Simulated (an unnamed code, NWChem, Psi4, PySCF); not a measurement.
# How long does CCSD(T) take for C2H?

C2H (SMILES [C-]#C) has 3 atoms, and is taken here with a charge of −1 and with spin multiplicity 1.

Neighbour distances: C–C 1.24 Å, C–H 1.07 Å. Single points, computed with the unnamed code. Settings: STO-3G (11 functions). Hardware for each run: 1 thread of an Arm Neoverse V1.

| Method | Energy (hartree) | Correlation energy (hartree) | Wall time | Notes |
| --- | --- | --- | --- | --- |
| BLYP | −75.53989 | – | 0.42 s |  |
| PBE | −75.47594 | – | 0.42 s |  |
| r²SCAN | −75.53734 | – | 1.1 s |  |
| HF | −75.06058 | – | 0.06 s |  |
| B3LYP | −75.57811 | – | 0.46 s |  |
| HSE06 | −75.48019 | – | 0.58 s |  |
| PBE0 | −75.48504 | – | 0.42 s |  |
| B2PLYP | −75.45220 | – | 0.54 s | 2 frozen orbitals |
| MP2 | −75.20055 | −0.13997 | 0.06 s | 2 frozen orbitals |
| RPA@PBE | −75.26911 | −0.21244 | 0.60 s | 2 frozen orbitals |
| CCSD(T) | −75.21357 | −0.15299 | 0.14 s | 2 frozen orbitals |
| CCSDT | −75.21406 | −0.15348 | 0.22 s | 2 frozen orbitals |
| CCSDT(Q) | −75.21513 | −0.15454 | 0.38 s | 2 frozen orbitals |
| CCSDTQ | −75.21508 | −0.15449 | 2.2 s | 2 frozen orbitals |
| full CI | −75.21521 | – | 0.32 s | 2 frozen orbitals |

No ratio to PBE is drawn for the higher levels, because of different settings or a very short run. CCSDTQ lies 1.51 millihartree below CCSD(T).

The geometry is the same as above. Single points, run with Psi4 1.11.

| Method | Basis | Energy (hartree) | Correlation energy (hartree) | HOMO–LUMO gap (eV) | Hardware | Notes |
| --- | --- | --- | --- | --- | --- | --- |
| revPBE | ANO0 (35 functions) | −76.70414 | – | – | 1 thread, Intel Xeon Platinum 8375C (Ice Lake) | unrestricted; Cartesian functions |
| B3LYP | 6-31G* (32 functions) | −76.68233 | – | 8.56 | 1 thread, AMD EPYC 9R45 (Zen 5) | Cartesian functions |
| MP4 | cc-pwCVDZ (41 functions) | −76.54517 | −0.34738 | – | 1 thread, Intel Xeon Platinum 8488C (Sapphire Rapids) | no frozen orbitals; also forces |
| CCSD | def2-TZVP (68 functions) | −76.54983 | −0.31809 | – | 1 thread, AMD EPYC 9R45 (Zen 5) | 2 frozen orbitals |

No ratio to revPBE/ANO0 is drawn for B3LYP/6-31G*, MP4/cc-pwCVDZ or CCSD/def2-TZVP, since the runs differ in hardware and settings. The highest filled level lies above zero in at least one run, where the extra charge is then held only by the finite basis. A busy host probably lengthened the run of CCSD/def2-TZVP.

Another geometry was used too. Neighbour distances: C–C 1.25 Å, C–H 1.08 Å. Single points, computed with PySCF 2.14.0 (with in-house routines). Each run used 1 thread of an Arm Neoverse V1.

| Method | Basis | Energy (hartree) | Correlation energy (hartree) | HOMO–LUMO gap (eV) | Notes |
| --- | --- | --- | --- | --- | --- |
| PBE-D3(BJ) | ma-def2-TZVP (76 functions) | −76.64422 | – | 3.37 | density fitting |
| r²SCAN-D3(BJ) | ma-def2-TZVP (76 functions) | −76.69507 | – | 4.24 | density fitting |
| HF | aug-cc-pVTZ (115 functions) | −76.23279 | – | 7.25 | density fitting |
| HSE06 | ma-def2-TZVP (76 functions) | −76.65069 | – | 4.47 | density fitting |
| MP2 | aug-cc-pVTZ (115 functions) | −76.55366 | −0.32083 | – | 2 frozen orbitals |
| CCSD(T) | aug-cc-pVTZ (115 functions) | −76.58059 | −0.34777 | – | 2 frozen orbitals |

No ratio to PBE-D3(BJ)/ma-def2-TZVP is drawn for the higher levels, because of different settings or a very short run. The highest filled level lies above zero in at least one run, where the extra charge is then held only by the finite basis. MP2/aug-cc-pVTZ gives 92 % of the correlation energy of CCSD(T)/aug-cc-pVTZ.

Neighbour distances: C–C 1.24 Å, C–H 1.07 Å. Single points, run with NWChem 7.3.0.

| Method | Basis | Energy (hartree) | Correlation energy (hartree) | HOMO–LUMO gap (eV) | Hardware | Notes |
| --- | --- | --- | --- | --- | --- | --- |
| PBE | 3-21G (20 functions) | −76.14841 | – | 6.46 | 1 thread, AMD EPYC 9R45 (Zen 5) | also forces |
| r²SCAN | cc-pVTZ (74 functions) | −76.68481 | – | 6.51 | 1 thread, AMD EPYC 9R45 (Zen 5) | also forces |
| PBE0 | def2-SVP (33 functions) | −76.53837 | – | 8.10 | 1 thread, AMD EPYC 9R45 (Zen 5) | also forces |
| MP2 | cc-pVDZ (33 functions) | −76.44957 | −0.25354 | – | 1 thread, Intel Xeon Platinum 8559C (Emerald Rapids) | 2 frozen orbitals |
| CCSD | def2-TZVP (68 functions) | −76.54983 | −0.31809 | – | 1 thread, AMD EPYC 9R45 (Zen 5) | 2 frozen orbitals |

No ratio to PBE/3-21G is drawn for the higher levels, since the runs differ in hardware or settings. The highest filled level lies above zero in at least one run, where the extra charge is then held only by the finite basis.

The CCSD/def2-TZVP (NWChem) run was launched with `nwchem sp.nw > sp.out`.

Times are wall-clock times, each measured once on a host shared with other jobs, which makes it rough. The unnamed code was a development build of December 2026, and later builds may differ in speed. Unless noted, its times include a search for a lower state from other starts. Results belong to these settings; their convergence is not shown here.
